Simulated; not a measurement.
# CH5AlFGa at 2 levels of theory: results, times and hardware

CH5AlFGa has 9 atoms, and is taken here as neutral and with spin multiplicity 1. A run at the r²SCAN-D4/def2-SVP level (103 basis functions) took 8.8 s, on 1 thread of an AMD EPYC (Zen 3). Every run below took under ten seconds.

Neighbour distances include: Ga–F 1.94 Å, Al–F 1.90 Å, Al–C 2.04 Å, Al–H 1.56 Å. Single points, run with an electronic-structure code. Hardware for each run: 1 thread of an AMD EPYC (Zen 3).

| Method | Basis | Energy (hartree) | Wall time | Notes |
| --- | --- | --- | --- | --- |
| r²SCAN-D4 | def2-SVP (103 functions) | −2307.76622 | 8.8 s | no search from other starts |
| HF | STO-3G (42 functions) | −2278.23302 | 8.5 s |  |

No ratio is drawn from the two times, since the runs differ in settings. A busy host probably lengthened the run of HF/STO-3G.

The r²SCAN-D4/def2-SVP run was launched with `dft run input.yaml --threads 1 --pin off --max-ram 2610MiB --events-out events.jsonl --progress --plain --runs-dir runs`.

Each time is the wall time of a single run on a host shared with other jobs, which makes it rough. The times of the program are those of a development build of December 2026. Unless noted, its times include a search for a lower state from other starts. The results hold for the settings shown, and need not be converged.
